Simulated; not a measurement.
Timings for C5H3N3O: r²SCAN, CCSD(T) and more

C5H3N3O (SMILES N#Cc1n[nH]cc1C=O) has 12 atoms, and is taken here as neutral and with spin multiplicity 1. A run at the CCSD(T)/def2-SVP level (141 basis functions) finished in 1.7 min, on 2 threads of an Intel Xeon at 2.5 GHz (Skylake/Cascade Lake).

Neighbour distances include: C–O 1.21 Å, N–N 1.33 Å, C–N 1.16 to 1.35 Å, C–C 1.39 to 1.47 Å. Single points, computed with an electronic-structure code. Each one ran with 2 threads of an Intel Xeon at 2.5 GHz (Skylake/Cascade Lake).

Method   Basis                       Energy (hartree)  Correlation energy (hartree)  Wall time  Notes
MP2      def2-TZVPP (321 functions)  −430.99244        −1.57907                      37 s       9 frozen orbitals
CCSD(T)  def2-SVP (141 functions)    −430.28997        −1.37055                      1.7 min    9 frozen orbitals

No ratio is drawn from the two times, since the runs differ in settings.

Another geometry was used too. Neighbour distances include: C–O 1.20 Å, N–N 1.33 Å, C–N 1.15 to 1.34 Å, C–C 1.39 to 1.45 Å. Single point, computed with an electronic-structure code. Settings: def2-SVP (141 functions); no search from other starts. r²SCAN-D4 took 5.1 s on 2 threads of an Intel Xeon at 2.5 GHz (Skylake/Cascade Lake). Result: energy −431.21305 hartree, HOMO–LUMO gap 3.63 eV.

The CCSD(T)/def2-SVP run was launched with:
    dft run input.yaml --threads 2 --pin off --max-ram 5220MiB --events-out events.jsonl --progress --plain --runs-dir runs

Each time is the wall time of a single run on a shared host, where other jobs can slow it. The times of the program are those of a development build of December 2026. Unless noted, its times include a search for a lower state from other starts. The results hold for the settings shown, and need not be converged.
